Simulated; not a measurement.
# Timings for CH5NO2Si: B3LYP5 and PBE0

CH5NO2Si has 10 atoms, and is taken here with a charge of −1 and with spin multiplicity 2. A run at the PBE0/def2-SVP level (99 basis functions) finished in 2.1 s, on 4 threads of an Arm Neoverse V2. Every run below took under ten seconds.

Neighbour distances include: Si–O 1.63 Å, Si–N 1.67 Å, Si–C 1.81 Å, C–N 1.53 Å. Single point, computed with an electronic-structure code. Settings: aug-cc-pVDZ (164 functions); unrestricted; density fitting. B3LYP5 took 8.0 s on 4 threads of an Arm Neoverse V2. Result: energy −535.71796 hartree.

Another geometry was used too. Neighbour distances include: Si–O 1.29 to 1.80 Å, Si–N 1.51 Å, Si–C 1.70 Å, C–N 1.57 Å. No bond of normal length joins CH3NO2Si, H and H, which come within 1.26 Å. The geometry need not be a minimum. Single point with forces, computed with an electronic-structure code. Settings: def2-SVP (99 functions); unrestricted. PBE0 took 2.1 s on 4 threads of an Arm Neoverse V2. Result: energy −534.80185 hartree.

The PBE0/def2-SVP run was launched with `dft run in.yaml --threads 4 --pin off --events-out ev --progress --plain --max-ram 10444MiB`.

Times are wall-clock times, each measured once on a host shared with other jobs, which makes it rough. The times of the program are those of a development build of December 2026. Unless noted, its times include a search for a lower state from other starts. The results hold for the settings shown, and need not be converged.
